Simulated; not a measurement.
# What HF and r²SCAN cost for CH3AlOSn

CH3AlOSn has 7 atoms, and is taken here as neutral and with spin multiplicity 1. A run at the r²SCAN-D4/def2-SVP level (87 basis functions) finished in 2.7 s, on 1 thread of an Arm Neoverse V1. Every run below took under ten seconds.

Neighbour distances include: Sn–O 2.09 Å, Sn–C 2.14 Å, Al–O 1.78 Å, Al–C 2.03 Å. Single points, computed with an electronic-structure code. Each run used 1 thread of an Arm Neoverse V1.

| Method | Basis | Energy (hartree) | Wall time | Notes |
| --- | --- | --- | --- | --- |
| r²SCAN-D4 | def2-SVP (87 functions) | −571.63025 | 2.7 s | no search from other starts; core potential |
| HF | STO-3G (49 functions) | −6315.22669 | 0.75 s |  |

No ratio is drawn from the two times, since the runs differ in settings.

The r²SCAN-D4/def2-SVP run was launched with `dft run input.yaml --threads 1 --pin off --max-ram 2610MiB --events-out events.jsonl --progress --plain --runs-dir runs`.

Each time is the wall time of a single run on a shared host, where other jobs can slow it. The times of the program are those of a development build of December 2026. Unless noted, its times include a search for a lower state from other starts. Results belong to these settings; their convergence is not shown here.
